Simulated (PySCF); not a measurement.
# Timings for WOF3: BP86, PBE0 and more

WOF3 has 5 atoms, and is taken here with a charge of −1 and with spin multiplicity 3, which need not be its ground state. A run at the PBE0 level (88 basis functions) took 5.6 s in PySCF, on 2 threads of an Arm Neoverse V1, building on an earlier run.

Neighbour distances: W–F 1.95 to 1.96 Å, W–O 1.73 Å. Single points with forces, run with PySCF 2.14.0. Settings: W def2-SVP with ECP60, O def2-SVP, F def2-SVP (88 functions); unrestricted; density fitting; started from an earlier run. Each run used 2 threads of an Arm Neoverse V1.
- BP86: 5.4 s; energy −441.91514 hartree
- revPBE: 5.1 s; energy −441.74477 hartree
- PBE0: 5.6 s; energy −441.41393 hartree
- TPSSh: 9.2 s; energy −441.76954 hartree

No ratio to BP86 is drawn for PBE0 or TPSSh, because of a start from an earlier run. The highest filled level lies above zero in at least one run, where the extra charge is then held only by the finite basis.

The PBE0 run was launched with `OMP_NUM_THREADS=2 python run.py`.

Each time is the wall time of a single run on a host shared with other jobs, which makes it rough. The results hold for the settings shown, and need not be converged.
